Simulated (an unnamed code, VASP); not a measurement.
# EuSe2: PBE and r²SCAN

The system is a crystal of composition EuSe2. A relaxation of cell and atoms at the r²SCAN level (12 atoms, 6×6×6 k mesh) finished in 2.1 min in the unnamed code, on 8 threads of an Intel Xeon 6975P-C (Granite Rapids), building on an earlier run.

Starting cell: 12 atoms, space group I4/mcm, edges of 6.382, 6.382 and 7.692 Å, angles of 90°, 26.11 Å³ per atom. Relaxation of cell and atoms, computed with the unnamed code. Further output: populations. Settings: plane waves to 500 eV with PAW; a 6×6×6 k mesh; spin-polarised; started from an earlier run. r²SCAN took 2.1 min on 8 threads of an Intel Xeon 6975P-C (Granite Rapids). Result: relaxed volume 26.14 Å³/atom, gap 0.13 eV.

Another cell: 6 atoms, space group I4/mcm, edges of 5.939 Å, angles of 114.9°, 114.9° and 99°, 26.22 Å³ per atom. Single point with forces, stress and populations, computed with VASP 6.6.1. Settings: plane waves to 520 eV with PAW (Eu, Se); a 4×4×4 k mesh; spin-polarised; PBE. Result: no gap, pressure −0.4 GPa, largest force 0.027 eV/Å, net moment 13.88 μB.

The r²SCAN run was launched with `dft run input.yaml --threads 8 --pin off --max-ram 22528MiB --backend cpu --events-out ev --progress --plain --runs-dir out`.

Times are wall-clock times, each measured once on a shared host, where other jobs can slow it. The unnamed code was a development build of December 2026, and later builds may differ in speed. With spin, its times can include a search for a lower state. Gaps are read on the k mesh, which can miss the band edges. The results hold for the settings shown, and need not be converged.
